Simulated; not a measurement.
# Timings for CH6AlLiOSi: HF and r²SCAN

CH6AlLiOSi has 11 atoms, and is taken here as neutral and with spin multiplicity 1. A run at the r²SCAN-D4/def2-SVP level (103 basis functions) finished in 1.6 s, on 2 threads of an Intel Xeon Platinum 8375C (Ice Lake). Every run below took under ten seconds.

Neighbour distances include: Si–O 1.75 Å, Al–O 1.64 Å, Al–C 2.02 Å, Li–Si 2.43 Å. Single points, computed with an electronic-structure code. Each one ran with 2 threads of an Intel Xeon Platinum 8375C (Ice Lake).
- r²SCAN-D4 (def2-SVP, 103 functions; no search from other starts): 1.6 s; energy −656.06187 hartree
- HF (STO-3G, 39 functions): 0.18 s; energy −646.75901 hartree

No cost ratio is given, since the runs differ in settings.

The r²SCAN-D4/def2-SVP run was launched with `dft run input.yaml --threads 2 --pin off --max-ram 4350MiB --events-out events.jsonl --progress --plain --runs-dir runs`.

Times are wall-clock times, each measured once on a host shared with other jobs, which makes it rough. The program was a development build of December 2026, and later builds may differ in speed. Unless noted, its times include a search for a lower state from other starts. The results hold for the settings shown, and need not be converged.
